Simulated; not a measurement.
# MoO3Cl at 10 levels of theory: results, times and hardware

MoO3Cl has 5 atoms, and is taken here with a charge of −1 and with spin multiplicity 1. A run at the CCSD(T)/def2-TZVPD level (206 basis functions) finished in 57 s, on 4 threads of an Arm Neoverse V1, building on an earlier run. Every run below took under a minute.

Neighbour distances: Mo–Cl 2.37 Å, Mo–O 1.73 Å. Single points, computed with an electronic-structure code. Settings: def2-TZVPD (206 functions); no search from other starts; core potential; started from an earlier run. Each run used 4 threads of an Arm Neoverse V1.

| Method | Energy (hartree) | Correlation energy (hartree) | HOMO–LUMO gap (eV) | Wall time | Notes |
| --- | --- | --- | --- | --- | --- |
| BLYP-D4 | −754.49946 | – | 4.32 | 2.6 s |  |
| PBE-D4 | −754.14797 | – | 4.34 | 2.7 s | also forces |
| B97M-V | −754.31833 | – | 4.85 | 8.5 s |  |
| r²SCAN-D4 | −754.41673 | – | 4.75 | 4.9 s |  |
| HF | −751.89792 | – | 12.04 | 2.6 s |  |
| B3LYP-D4 | −754.54061 | – | 6.16 | 3.6 s |  |
| HSE06-D4 | −754.06956 | – | 5.88 | 3.3 s |  |
| PBE0-D4 | −754.08713 | – | 6.66 | 3.2 s |  |
| RPA@PBE | −753.86694 | −2.06067 | – | 5.5 s | 8 frozen orbitals |
| CCSD(T) | −753.37835 | −1.48042 | – | 57 s | 8 frozen orbitals |

No ratio to PBE-D4 is drawn for the higher levels, since the runs differ in settings.

The CCSD(T) run was launched with `dft run in.yaml --threads 4 --pin off --events-out ev --progress --plain --max-ram 3916MiB`.

Each time is the wall time of a single run on a host shared with other jobs, which makes it rough. The program was a development build of December 2026, and later builds may differ in speed. Results belong to these settings; their convergence is not shown here.
